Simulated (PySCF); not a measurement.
# C2H10OP2Si2: results and run times by method

C2H10OP2Si2 (SMILES CCO[SiH]1P[SiH2]P1) has 17 atoms, and is taken here as neutral and with spin multiplicity 1. An NMR calculation at the PBE0/pcSseg-1 level (197 basis functions) needed 17 s in PySCF, on 1 thread of an AMD EPYC 9R45 (Zen 5). Every run below took under a minute.

Neighbour distances include: Si–P 2.25 to 2.27 Å, Si–O 1.61 Å, C–O 1.41 Å, C–C 1.52 Å. NMR calculations, run with PySCF 2.14.0 (with in-house routines). Settings: density fitting.
- PBE (6-31G, 99 functions; also field gradients and a triplet excitation): 22 s on 1 thread of an Intel Xeon Platinum 8375C (Ice Lake); mean C shielding 156.2 ppm, mean H shielding 29.54 ppm, HOMO–LUMO gap 4.12 eV
- PBE0 (pcSseg-1, 197 functions): 17 s on 1 thread of an AMD EPYC 9R45 (Zen 5); mean C shielding 145.9 ppm, mean H shielding 28.46 ppm, HOMO–LUMO gap 5.94 eV

No cost ratio is given, since the runs differ in hardware and settings.

Times are wall-clock times, each measured once on a host shared with other jobs, which makes it rough. The results hold for the settings shown, and need not be converged.
